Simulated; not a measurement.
The cost of calculations on C3H10GeS

C3H10GeS (SMILES CC[CH](S)[GeH3]) has 15 atoms, and is taken here as neutral and with spin multiplicity 1. A run at the CCSD(T)/def2-SVP level (142 basis functions) needed 14 s, on 2 threads of an Intel Xeon 6975P-C (Granite Rapids).

Neighbour distances include: Ge–C 2.00 Å, C–S 1.84 Å, C–C 1.53 to 1.54 Å, Ge–H 1.55 Å. Single points, run with an electronic-structure code. Each run used 2 threads of an Intel Xeon 6975P-C (Granite Rapids).

Method   Basis                       Energy (hartree)  Correlation energy (hartree)  Wall time  Notes
MP2      def2-TZVPP (323 functions)  −2593.34212       −0.97947                      9.9 s      17 frozen orbitals
CCSD(T)  def2-SVP (142 functions)    −2592.73430       −0.90081                      14 s       17 frozen orbitals

No ratio is drawn from the two times, since the runs differ in settings.

Neighbour distances at the start include: Ge–C 1.95 Å, C–S 1.92 Å, C–C 1.47 to 1.51 Å, Ge–H 1.53 to 1.61 Å. Geometry optimisation, computed with an electronic-structure code. Settings: def2-SVP (142 functions). B3LYP took 58 s on 2 threads of an Intel Xeon Platinum 8488C (Sapphire Rapids). Result: energy −2595.11270 hartree, dipole 1.27 D.

Another geometry was used too. Neighbour distances include: Ge–C 1.99 Å, C–S 1.84 Å, C–C 1.52 Å, Ge–H 1.49 to 1.50 Å. Single point, run with an electronic-structure code. Settings: def2-SVP (142 functions); no search from other starts. r²SCAN-D4 took 1.7 s on 2 threads of an Intel Xeon 6975P-C (Granite Rapids). Result: energy −2594.93640 hartree, HOMO–LUMO gap 5.46 eV.

The CCSD(T)/def2-SVP run was launched with:
    dft run input.yaml --threads 2 --pin off --max-ram 5220MiB --events-out events.jsonl --progress --plain --runs-dir runs

Times are wall-clock times, each measured once on a host shared with other jobs, which makes it rough. The program was a development build of December 2026, and later builds may differ in speed. Unless noted, its times include a search for a lower state from other starts. Results belong to these settings; their convergence is not shown here.
